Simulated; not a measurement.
# The cost of calculations on LiAl2BH4

LiAl2BH4 has 8 atoms, and is taken here as neutral and with spin multiplicity 1. A run at the CCSD(T)/def2-TZVPP level (190 basis functions) finished in 30 s, on 2 threads of an Intel Xeon Platinum 8259CL (Cascade Lake). Every run below took under a minute.

Neighbour distances include: Al–Al 2.68 Å, Al–B 1.96 Å, Li–Al 2.95 Å, Li–B 2.11 Å. No bond of normal length joins LiAl2BH2 and H2, which come within 2.10 Å. Single points, computed with an electronic-structure code. Settings: def2-TZVPP (190 functions). Hardware for each run: 2 threads of an Intel Xeon Platinum 8259CL (Cascade Lake).
- PBE-D4: 2.6 s; energy −519.21422 hartree
- r²SCAN-D4: 4.2 s; energy −519.47393 hartree
- B3LYP-D4: 3.3 s; energy −519.61474 hartree
- PBE0-D4: 3.7 s; energy −519.26497 hartree, HOMO–LUMO gap 3.97 eV
- ωB97M-V: 12 s; energy −519.47178 hartree
- CCSD(T) (11 frozen orbitals): 30 s; energy −518.58895 hartree, correlation energy −0.40484 hartree

With matching settings and hardware, r²SCAN-D4 took about 1.6 times as long as PBE-D4, ωB97M-V about 4.7 times and CCSD(T) about 12 times.

The CCSD(T) run was launched with `dft run in.yaml --threads 2 --pin off --events-out ev --progress --plain --max-ram 4352MiB`.

Times are wall-clock times, each measured once on a shared host, where other jobs can slow it. The times of the program are those of a development build of December 2026. Unless noted, its times include a search for a lower state from other starts. The results hold for the settings shown, and need not be converged.
